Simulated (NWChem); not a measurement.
# GaSiH5O: results and run times by method

GaSiH5O has 8 atoms, and is taken here as neutral and with spin multiplicity 1. A run at the B3LYP/6-31G* level (74 basis functions) finished in 39 s in NWChem, on 1 thread of an Intel Xeon Platinum 8252C (Skylake/Cascade Lake).

Neighbour distances include: Ga–Si 2.37 Å, Ga–O 2.14 Å, Si–O 1.76 Å, Ga–H 1.58 Å. Single points with forces, run with NWChem 7.3.0. Hardware for each run: 1 thread of an Intel Xeon Platinum 8252C (Skylake/Cascade Lake).
- HF (3-21G, 54 functions): 5.1 s; energy −2278.57883 hartree, HOMO–LUMO gap 11.93 eV, dipole 1.66 D
- B3LYP (6-31G*, 74 functions): 39 s; energy −2292.33382 hartree, dipole 1.86 D

No cost ratio is given, since the runs differ in settings.

The B3LYP/6-31G* run was launched with `nwchem gah5osi.nw > gah5osi.out`.

Times are wall-clock times, each measured once on a shared host, where other jobs can slow it. Results belong to these settings; their convergence is not shown here.
